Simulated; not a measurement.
Li2MgZrO4 at 4 levels of theory: results, times and hardware

The system is a crystal of composition Li2MgZrO4. A run at the HSE06 level (8 atoms, 6×6×6 k mesh) took 75 s, on 4 threads of an AMD EPYC 9R45 (Zen 5). Every run below took under five minutes.

Cell: 8 atoms, space group I-4m2, edges of 5.376 Å, angles of 133.9°, 133.9° and 67.2°, 9.91 Å³ per atom. Single points with forces, stress and bands on a path, computed with an electronic-structure code. Settings: no spin polarisation. Each run used 4 threads of an AMD EPYC 9R45 (Zen 5).

Method  Basis        k mesh  Gap (eV)  Pressure (GPa)  Largest force (eV/Å)  Wall time
PBE     PAW, 420 eV  8×8×8   3.18      3.6             0.091                 2.0 s
r²SCAN  PAW, 500 eV  8×8×8   3.68      0.0             0.000                 3.9 s
HSE06   PAW, 420 eV  6×6×6   4.71      −1.4            0.229                 75 s
PBE0    PAW, 420 eV  6×6×6   5.47      −1.3            0.221                 77 s

No ratio to PBE is drawn for r²SCAN, HSE06 or PBE0, since the runs differ in settings.

Starting cell: 8 atoms, space group I-4m2, edges of 5.454 Å, angles of 134.3°, 134.3° and 66.5°, 10.21 Å³ per atom. Relaxation of cell and atoms, run with an electronic-structure code. Settings: plane waves to 500 eV with PAW; an 8×8×8 k mesh; no spin polarisation. r²SCAN took 17 s on 4 threads of an AMD EPYC 9R45 (Zen 5). Result: relaxed volume 9.91 Å³/atom, gap 3.68 eV.

The HSE06 run was launched with:
    dft run input.yaml --threads 4 --pin off --max-ram 5529MiB --backend cpu --events-out ev --progress --plain --runs-dir out

Each time is the wall time of a single run on a shared host, where other jobs can slow it. The program was a development build of December 2026, and later builds may differ in speed. Gaps are read on the k mesh, which can miss the band edges. The results hold for the settings shown, and need not be converged.
